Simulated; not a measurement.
# Timings for C4H8SSi: r²SCAN, CCSD(T) and more

C4H8SSi (SMILES C#CC[SiH](C)S) has 14 atoms, and is taken here as neutral and with spin multiplicity 1. A run at the CCSD(T)/def2-SVP level (132 basis functions) needed 44 s, on 2 threads of an Arm Neoverse N1. Every run below took under a minute.

Neighbour distances include: Si–S 2.17 Å, Si–C 1.88 to 1.91 Å, C–C 1.21 to 1.46 Å, S–H 1.36 Å. Single points, computed with an electronic-structure code. Each run used 2 threads of an Arm Neoverse N1.
- MP2 (def2-TZVPP, 320 functions; 14 frozen orbitals): 22 s; energy −843.61552 hartree, correlation energy −0.95340 hartree
- CCSD(T) (def2-SVP, 132 functions; 14 frozen orbitals): 44 s; energy −843.10918 hartree, correlation energy −0.86235 hartree

No cost ratio is given, since the runs differ in settings.

Another geometry was used too. Neighbour distances include: Si–S 2.16 Å, Si–C 1.89 to 1.92 Å, C–C 1.20 to 1.44 Å, S–H 1.32 Å. Single point, run with an electronic-structure code. Settings: def2-SVP (132 functions); no search from other starts. r²SCAN-D4 took 5.4 s on 2 threads of an Arm Neoverse N1. Result: energy −844.41776 hartree, HOMO–LUMO gap 6.44 eV.

The CCSD(T)/def2-SVP run was launched with `dft run input.yaml --threads 2 --pin off --max-ram 5220MiB --events-out events.jsonl --progress --plain --runs-dir runs`.

Each time is the wall time of a single run on a shared host, where other jobs can slow it. The times of the program are those of a development build of December 2026. Unless noted, its times include a search for a lower state from other starts. Results belong to these settings; their convergence is not shown here.
